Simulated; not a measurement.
C40H32: results and run times by method

C40H32 has 72 atoms, and is taken here with a charge of +1 and with spin multiplicity 2. A run at the PBE0-D4/def2-SVP level (720 basis functions) needed 18 s, on one NVIDIA H100 GPU and 2 threads of an AMD EPYC 7R13 (Zen 3).

Neighbour distances: C–C 1.35 to 1.47 Å, C–H 1.10 to 1.11 Å. Single points, computed with an electronic-structure code. Settings: def2-SVP (720 functions); unrestricted; no search from other starts; density fitting. Each one ran with one NVIDIA H100 GPU and 2 threads of an AMD EPYC 7R13 (Zen 3).

Method   Energy (hartree)  Wall time  Notes
PBE-D4   −1540.29069       8.1 s      started from an earlier run
PBE0-D4  −1540.41511       18 s

No ratio is drawn from the two times, since the runs differ in settings.

The PBE0-D4 run was launched with:
    dft run in.yaml --threads 2 --pin off --events-out ev --progress --plain --max-ram 22528MiB --backend cuda --devices 0, --max-vram 18GiB

Times are wall-clock times, each measured once on a host shared with other jobs, which makes it rough. Other jobs may have used the GPU too. The program was a development build of December 2026, and later builds may differ in speed. The results hold for the settings shown, and need not be converged.
